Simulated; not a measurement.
# Si4H4 at 2 levels of theory: results, times and hardware

Si4H4 (SMILES [SiH2]=[Si]=[Si]=[SiH2]) has 8 atoms, and is taken here as neutral and with spin multiplicity 1. A run at the r²SCAN-D4/def2-SVP level (92 basis functions) took 4.8 s, on 1 thread of an Intel Xeon at 2.5 GHz (Skylake/Cascade Lake). Every run below took under ten seconds.

Neighbour distances: Si–Si 2.21 to 2.22 Å, Si–H 1.48 Å. Single points, run with an electronic-structure code. Each run used 1 thread of an Intel Xeon at 2.5 GHz (Skylake/Cascade Lake).
- r²SCAN-D4 (def2-SVP, 92 functions; no search from other starts): 4.8 s; energy −1159.74196 hartree, HOMO–LUMO gap 0.82 eV
- HF (STO-3G, 40 functions): 1.2 s; energy −1144.42035 hartree

No ratio is drawn from the two times, since the runs differ in settings.

The r²SCAN-D4/def2-SVP run was launched with `dft run input.yaml --threads 1 --pin off --max-ram 2610MiB --events-out events.jsonl --progress --plain --runs-dir runs`.

Each time is the wall time of a single run on a shared host, where other jobs can slow it. The times of the program are those of a development build of December 2026. Unless noted, its times include a search for a lower state from other starts. The results hold for the settings shown, and need not be converged.
